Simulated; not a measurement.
# The cost of calculations on Au2H

Au2H has 3 atoms, and is taken here as neutral and with spin multiplicity 2. A run at the CCSD(T)/def2-TZVPP level (126 basis functions) needed 49 s, on 4 threads of an Arm Neoverse V1, building on an earlier run.

Neighbour distances: Au–Au 2.60 Å, Au–H 1.57 Å. Single points, run with an electronic-structure code. Settings: unrestricted; no search from other starts; core potential; started from an earlier run. Each one ran with 4 threads of an Arm Neoverse V1.

| Method | Basis | Energy (hartree) | Correlation energy (hartree) | Dipole (D) | Wall time | Notes |
| --- | --- | --- | --- | --- | --- | --- |
| PBE-D4 | def2-TZVP (86 functions) | −272.14706 | – | 0.60 | 1.5 s | also forces |
| revPBE-D4 | def2-TZVP (86 functions) | −272.24307 | – | – | 1.4 s |  |
| B97M-V | def2-TZVP (86 functions) | −272.03056 | – | – | 5.0 s |  |
| r²SCAN-D4 | def2-TZVP (86 functions) | −272.17640 | – | – | 2.9 s |  |
| B3LYP-D4 | def2-TZVP (86 functions) | −272.16531 | – | – | 1.7 s |  |
| HSE06-D4 | def2-TZVP (86 functions) | −272.04460 | – | – | 1.8 s |  |
| ωB97M-V | def2-TZVP (86 functions) | −271.86444 | – | – | 6.0 s |  |
| MP2 | def2-TZVP (86 functions) | −271.00450 | −0.86546 | – | 0.70 s | no frozen orbitals |
| RPA@PBE | def2-TZVP (86 functions) | −271.20814 | −1.12134 | – | 2.2 s | no frozen orbitals |
| CCSD(T) | def2-TZVPD (95 functions) | −270.97981 | −0.83899 | – | 19 s | no frozen orbitals |
| CCSD(T) | def2-TZVPP (126 functions) | −271.35187 | −1.21076 | – | 49 s | no frozen orbitals |

No ratio to PBE-D4/def2-TZVP is drawn for the higher levels, since the runs differ in settings.

The CCSD(T)/def2-TZVPP run was launched with `dft run in.yaml --threads 4 --pin off --events-out ev --progress --plain --max-ram 3916MiB`.

Times are wall-clock times, each measured once on a shared host, where other jobs can slow it. The program was a development build of December 2026, and later builds may differ in speed. The results hold for the settings shown, and need not be converged.
